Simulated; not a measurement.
# Timings for AlSnGeH2O: HF and r²SCAN

AlSnGeH2O has 6 atoms, and is taken here with a charge of +1 and with spin multiplicity 1. A run at the r²SCAN-D4/def2-SVP level (100 basis functions) took 2.2 s, on 1 thread of an Intel Xeon Platinum 8375C (Ice Lake).

Neighbour distances include: Al–Sn 2.68 Å, Ge–O 1.63 Å, Al–O 1.83 Å, Sn–H 1.86 Å. Single points, run with an electronic-structure code. Each one ran with 1 thread of an Intel Xeon Platinum 8375C (Ice Lake).

| Method | Basis | Energy (hartree) | HOMO–LUMO gap (eV) | Wall time | Notes |
| --- | --- | --- | --- | --- | --- |
| r²SCAN-D4 | def2-SVP (100 functions) | −2609.54451 | 1.50 | 2.2 s | no search from other starts; core potential |
| HF | STO-3G (61 functions) | −8328.94248 | – | 1.1 s |  |

No cost ratio is given, since the runs differ in settings.

The r²SCAN-D4/def2-SVP run was launched with `dft run input.yaml --threads 1 --pin off --max-ram 2610MiB --events-out events.jsonl --progress --plain --runs-dir runs`.

Each time is the wall time of a single run on a host shared with other jobs, which makes it rough. The program was a development build of December 2026, and later builds may differ in speed. Unless noted, its times include a search for a lower state from other starts. Results belong to these settings; their convergence is not shown here.
